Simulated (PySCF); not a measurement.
# What KT3 and PBE0 cost for C4H11BOS

C4H11BOS (SMILES CSBOC(C)C) has 18 atoms, and is taken here as neutral and with spin multiplicity 1. An NMR calculation at the PBE0/pcSseg-1 level (181 basis functions) needed 33 s in PySCF, on 1 thread of an Arm Neoverse V1. Every run below took under a minute.

Neighbour distances include: C–S 1.82 Å, B–S 1.81 Å, C–O 1.42 Å, B–O 1.32 Å. NMR calculations, computed with PySCF 2.14.0 (with in-house routines). Settings: density fitting. Hardware for each run: 1 thread of an Arm Neoverse V1.
- KT3 (def2-SVPD, 238 functions): 47 s; mean C shielding 159.2 ppm, mean H shielding 29.65 ppm, HOMO–LUMO gap 5.21 eV
- PBE0 (pcSseg-1, 181 functions; also field gradients and fields on a grid): 33 s; mean C shielding 151.6 ppm, mean H shielding 29.47 ppm, HOMO–LUMO gap 7.32 eV

No ratio is drawn from the two times, since the runs differ in settings.

Each time is the wall time of a single run on a shared host, where other jobs can slow it. The results hold for the settings shown, and need not be converged.
